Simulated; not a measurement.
# How long does HSE06 take for Ga63AsO96?

The system is a supercell of composition Ga63AsO96. A run at the HSE06 level (160 atoms, 1×1×1 k mesh) needed 41 s, on one NVIDIA H100 GPU and 4 threads of an AMD EPYC 7R13 (Zen 3), building on an earlier run.

Cell: 160 atoms, edges of 12.456, 12.333 and 11.754 Å, angles of 90°, 103.7° and 90°, 10.96 Å³ per atom. Single points with forces, computed with an electronic-structure code. Settings: no spin polarisation. Hardware for each run: one NVIDIA H100 GPU and 4 threads of an AMD EPYC 7R13 (Zen 3).

| Method | Basis | k mesh | Gap (eV) | Largest force (eV/Å) | Wall time | Notes |
| --- | --- | --- | --- | --- | --- | --- |
| PBE | PAW (an earlier set), 420 eV | 2×2×2 shifted | 1.27 | 0.463 | 31 s | started from an earlier run; also populations and analysis of states |
| r²SCAN | PAW (an earlier set), 500 eV | 1×1×1 | 1.33 | 0.439 | 4.4 s |  |
| HSE06 | PAW (an earlier set), 420 eV | 1×1×1 | 1.95 | 0.614 | 41 s | started from an earlier run; also populations and analysis of states |

No ratio to PBE is drawn for r²SCAN or HSE06, since the runs differ in settings.

Each time is the wall time of a single run on a shared host, where other jobs can slow it. Other jobs may have used the GPU too. The program was a development build of December 2026, and later builds may differ in speed. Gaps lie between the cell's highest filled and lowest empty level on the k mesh. The results hold for the settings shown, and need not be converged.
